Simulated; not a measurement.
# What HF and r²SCAN cost for LiBSiHF

LiBSiHF (SMILES B=[Si+][Li-][F]) has 5 atoms, and is taken here as neutral and with spin multiplicity 1. A run at the r²SCAN-D4/def2-SVP level (60 basis functions) took 2.8 s, on 1 thread of an AMD EPYC (Zen 3). Every run below took under ten seconds.

Neighbour distances: B–Si 1.84 Å, Li–Si 2.55 Å, Li–F 1.60 Å, B–H 1.16 Å. Single points, run with an electronic-structure code. Each one ran with 1 thread of an AMD EPYC (Zen 3).

| Method | Basis | Energy (hartree) | Wall time | Notes |
| --- | --- | --- | --- | --- |
| r²SCAN-D4 | def2-SVP (60 functions) | −421.91677 | 2.8 s | no search from other starts |
| HF | STO-3G (25 functions) | −415.73884 | 1.1 s |  |

No ratio is drawn from the two times, since the runs differ in settings.

The r²SCAN-D4/def2-SVP run was launched with `dft run input.yaml --threads 1 --pin off --max-ram 2610MiB --events-out events.jsonl --progress --plain --runs-dir runs`.

Times are wall-clock times, each measured once on a shared host, where other jobs can slow it. The program was a development build of December 2026, and later builds may differ in speed. Unless noted, its times include a search for a lower state from other starts. Results belong to these settings; their convergence is not shown here.
